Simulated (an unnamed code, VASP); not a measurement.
CaCu2Cl4 at 2 levels of theory: results, times and hardware

The system is a crystal of composition CaCu2Cl4. A relaxation of cell and atoms at the r²SCAN+rVV10 level (7 atoms, 4×6×4 k mesh) took 4.2 min in the unnamed code, on 4 threads of an Intel Xeon at 2.5 GHz (Skylake/Cascade Lake).

Starting cell: 7 atoms, space group P2/m, edges of 6.699, 4.088 and 6.210 Å, angles of 90°, 94.6° and 90°, 24.22 Å³ per atom. Relaxation of cell and atoms, computed with the unnamed code. Further output: fields on a grid. Settings: plane waves to 500 eV with PAW; a 4×6×4 k mesh; no spin polarisation. r²SCAN+rVV10 took 4.2 min on 4 threads of an Intel Xeon at 2.5 GHz (Skylake/Cascade Lake). Result: relaxed volume 23.07 Å³/atom, gap 2.77 eV.

The cell is the same as at the start above. Single point with forces and stress, run with VASP 6.6.1. Settings: plane waves to 600 eV with PAW (Ca_sv, Cl, Cu); a 4×6×4 k mesh; no spin polarisation; PBEsol, with 1 MPI rank on an Intel Xeon (Emerald Rapids). Result: gap 2.40 eV, pressure 0.2 GPa, largest force 0.026 eV/Å.

The r²SCAN+rVV10 run was launched with:
    dft run input.yaml --threads 4 --pin off --max-ram 4608MiB --backend cpu --events-out ev --progress --plain --runs-dir out

Each time is the wall time of a single run on a shared host, where other jobs can slow it. The unnamed code was a development build of December 2026, and later builds may differ in speed. Gaps are read on the k mesh, which can miss the band edges. Results belong to these settings; their convergence is not shown here.
